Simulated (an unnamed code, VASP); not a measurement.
What PBE and r²SCAN cost for W7AsO24

The system is a supercell of composition W7AsO24 with a charge of −1 per cell. A run at the r²SCAN level (32 atoms, 3×3×3 k mesh) finished in 5.6 min in VASP, on one NVIDIA H100 GPU and 4 MPI ranks on an AMD EPYC 7R13 (Zen 3).

Cell: 32 atoms, edges of 7.366, 7.747 and 7.576 Å, angles of 90°, 13.51 Å³ per atom. Single point with forces, stress and field gradients, computed with VASP 6.6.1. Settings: plane waves to 580 eV with PAW (As, O, W_sv); a 3×3×3 k mesh; no spin polarisation. r²SCAN took 5.6 min on one NVIDIA H100 GPU and 4 MPI ranks on an AMD EPYC 7R13 (Zen 3). Result: largest force 0.387 eV/Å.

The time of r²SCAN includes a first step with PBE, which took 2.8 min. A busy host probably lengthened the run of r²SCAN.

Starting cell: 32 atoms, edges of 7.366, 7.747 and 7.576 Å, angles of 90°, 13.51 Å³ per atom. Its atoms' positions may differ from those above. Relaxation of the atoms, run with the unnamed code. Further output: populations and field gradients. Settings: plane waves to 420 eV with PAW; a 3×3×3 k mesh; no spin polarisation; PBE. Result: gap 1.20 eV.

Each step of the r²SCAN run was launched with:
    mpirun -np 4 vasp_std > vasp.out

Each time is the wall time of a single run on a host shared with other jobs, which makes it rough. Other jobs may have used the GPU too. The unnamed code was a development build of December 2026. Gaps lie between the cell's highest filled and lowest empty level on the k mesh. The results hold for the settings shown, and need not be converged.
